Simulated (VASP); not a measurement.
# How long does r²SCAN take for Li3Rh?

The system is a crystal of composition Li3Rh. A relaxation of cell and atoms at the r²SCAN level (4 atoms, 7×7×7 k mesh) finished in 11 min in VASP, with 1 MPI rank on an Intel Xeon Platinum 8488C (Sapphire Rapids).

Starting cell: 4 atoms, space group Fm-3m, edges of 4.216 Å, angles of 60°, 13.25 Å³ per atom. Relaxations of cell and atoms, computed with VASP 6.6.1. Settings: no spin polarisation.

| Method | Basis | k mesh | Relaxed volume (Å³/atom) | Gap (eV) | Wall time | Hardware |
| --- | --- | --- | --- | --- | --- | --- |
| LDA | PAW (Li_sv, Rh_pv), 600 eV | 6×6×6 | 12.46 | none | 33 s | 1 MPI rank, Intel Xeon Platinum 8259CL (Cascade Lake) |
| PBEsol | PAW (Li_sv, Rh_pv), 750 eV | 14×14×14 | 13.11 | none | 4.5 min | 1 MPI rank, AMD EPYC (Zen 5) |
| r²SCAN | PAW (Li_sv, Rh_sv_GW), 970 eV | 7×7×7 | 13.37 | – | 11 min | 1 MPI rank, Intel Xeon Platinum 8488C (Sapphire Rapids) |

No ratio to LDA is drawn for r²SCAN, since the runs differ in hardware and settings. The time of r²SCAN includes a first relaxation with PBE, which took 97 s.

Each step of the r²SCAN run was launched with `mpirun -np 1 vasp_std > vasp.out`.

Times are wall-clock times, each measured once on a shared host, where other jobs can slow it. The results hold for the settings shown, and need not be converged.
